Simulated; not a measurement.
BSiNH4O at 2 levels of theory: results, times and hardware

BSiNH4O has 8 atoms, and is taken here with a charge of −1 and with spin multiplicity 2. A run at the ωB97M-V/def2-mTZVP level (96 basis functions) took 31 s, on 2 threads of an Arm Neoverse V1. Every run below took under a minute.

Neighbour distances include: Si–N 1.76 Å, B–Si 1.92 Å, B–O 1.35 Å, B–N 1.39 Å. Single point, run with an electronic-structure code. Settings: def2-SVP (80 functions); unrestricted. HSE06 took 3.0 s on 2 threads of an Arm Neoverse V1. Result: energy −446.17906 hartree.

Another geometry was used too. Neighbour distances include: Si–N 1.73 Å, B–Si 1.89 Å, B–O 1.46 Å, B–N 1.41 Å. The geometry need not be a minimum. Single point with forces, run with an electronic-structure code. Settings: def2-mTZVP (96 functions); restricted open-shell. ωB97M-V took 31 s on 2 threads of an Arm Neoverse V1. Result: energy −446.67399 hartree.

The ωB97M-V/def2-mTZVP run was launched with:
    dft run in.yaml --threads 2 --pin off --events-out ev --progress --plain --max-ram 4352MiB

Each time is the wall time of a single run on a host shared with other jobs, which makes it rough. The times of the program are those of a development build of December 2026. Unless noted, its times include a search for a lower state from other starts. The results hold for the settings shown, and need not be converged.
